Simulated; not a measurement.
# TiRh2Zn: results and run times by method

The system is a crystal of composition TiRh2Zn. A relaxation of cell and atoms at the r²SCAN level (4 atoms, 14×14×14 k mesh) finished in 2.8 min, on 1 thread of an Arm Neoverse V1. Every run below took under five minutes.

Starting cell: 4 atoms, space group Fm-3m, edges of 4.312 Å, angles of 60°, 14.17 Å³ per atom. Relaxations of cell and atoms, run with an electronic-structure code. Settings: a 14×14×14 k mesh; no spin polarisation.

| Method | Basis | Relaxed volume (Å³/atom) | Gap (eV) | Wall time | Hardware |
| --- | --- | --- | --- | --- | --- |
| PBE | PAW, 420 eV | 14.16 | none | 20 s | 1 thread, Intel Xeon Platinum 8488C (Sapphire Rapids) |
| r²SCAN | PAW, 500 eV | 13.81 | none | 2.8 min | 1 thread, Arm Neoverse V1 |

No cost ratio is given, since the runs differ in hardware and settings.

The r²SCAN run was launched with `dft run input.yaml --threads 1 --pin off --max-ram 2560MiB --backend cpu --events-out ev --progress --plain --runs-dir out`.

Times are wall-clock times, each measured once on a host shared with other jobs, which makes it rough. The times of the program are those of a development build of December 2026. Results belong to these settings; their convergence is not shown here.
